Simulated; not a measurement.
# What PBE and CCSD(T) cost for Ba3

Ba3 has 3 atoms, and is taken here with a charge of +1 and with spin multiplicity 2. A run at the CCSD(T)/def2-TZVPP level (120 basis functions) took 76 s, on 4 threads of an Intel Xeon at 2.5 GHz, building on an earlier run. Every run below took under five minutes.

Neighbour distances: Ba–Ba 4.21 to 4.50 Å. Single points, run with an electronic-structure code. Settings: unrestricted; no search from other starts; core potential; started from an earlier run. Hardware for each run: 4 threads of an Intel Xeon at 2.5 GHz.

| Method | Basis | Energy (hartree) | Correlation energy (hartree) | Wall time | Notes |
| --- | --- | --- | --- | --- | --- |
| BLYP | def2-TZVP (120 functions) | −76.16061 | – | 13 s |  |
| PBE | def2-TZVP (120 functions) | −76.29319 | – | 11 s |  |
| r²SCAN | def2-TZVP (120 functions) | −76.25956 | – | 20 s |  |
| BHLYP | def2-TZVP (120 functions) | −75.99248 | – | 13 s |  |
| CAM-B3LYP | def2-TZVP (120 functions) | −76.10344 | – | 14 s |  |
| ωB97X-V | def2-TZVP (120 functions) | −76.16463 | – | 72 s |  |
| MP2 | def2-TZVP (120 functions) | −75.60355 | −0.43931 | 2.7 s | no frozen orbitals |
| RPA@PBE | def2-TZVP (120 functions) | −75.91328 | −0.78435 | 13 s | no frozen orbitals |
| CCSD(T) | def2-TZVPP (120 functions) | −75.68359 | −0.51935 | 76 s | no frozen orbitals |

No ratio to PBE/def2-TZVP is drawn for the higher levels, because of different settings or a start from an earlier run. ⟨S²⟩ of the unrestricted determinant reaches 2.11, against 0.75 for a pure spin state. The T1 diagnostic reaches 0.086, so coupled cluster is less dependable here than usual.

The CCSD(T)/def2-TZVPP run was launched with `dft run in.yaml --threads 4 --pin off --events-out ev --progress --plain --max-ram 3916MiB`.

Each time is the wall time of a single run on a shared host, where other jobs can slow it. The program was a development build of December 2026, and later builds may differ in speed. Results belong to these settings; their convergence is not shown here.
